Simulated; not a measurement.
# How long does r²SCAN take for CaZn?

The system is a crystal of composition CaZn. A relaxation of cell and atoms at the r²SCAN level (2 atoms, 18×18×18 k mesh) needed 15 min, on 1 thread of an Arm Neoverse V2.

Starting cell: 2 atoms, space group R-3m, edges of 5.667 Å, angles of 34.3°, 25.82 Å³ per atom. Relaxations of cell and atoms, computed with an electronic-structure code. Settings: an 18×18×18 k mesh; no spin polarisation.
- PBE (plane waves to 420 eV with PAW): 7.8 min on 1 thread of an Intel Xeon Platinum 8375C (Ice Lake); relaxed volume 29.11 Å³/atom, no gap
- r²SCAN (plane waves to 500 eV with PAW): 15 min on 1 thread of an Arm Neoverse V2; relaxed volume 28.65 Å³/atom, no gap

No ratio is drawn from the two times, since the runs differ in hardware and settings.

The r²SCAN run was launched with `dft run input.yaml --threads 1 --pin off --max-ram 3072MiB --backend cpu --events-out ev --progress --plain --runs-dir out`.

Each time is the wall time of a single run on a shared host, where other jobs can slow it. The times of the program are those of a development build of December 2026. The results hold for the settings shown, and need not be converged.
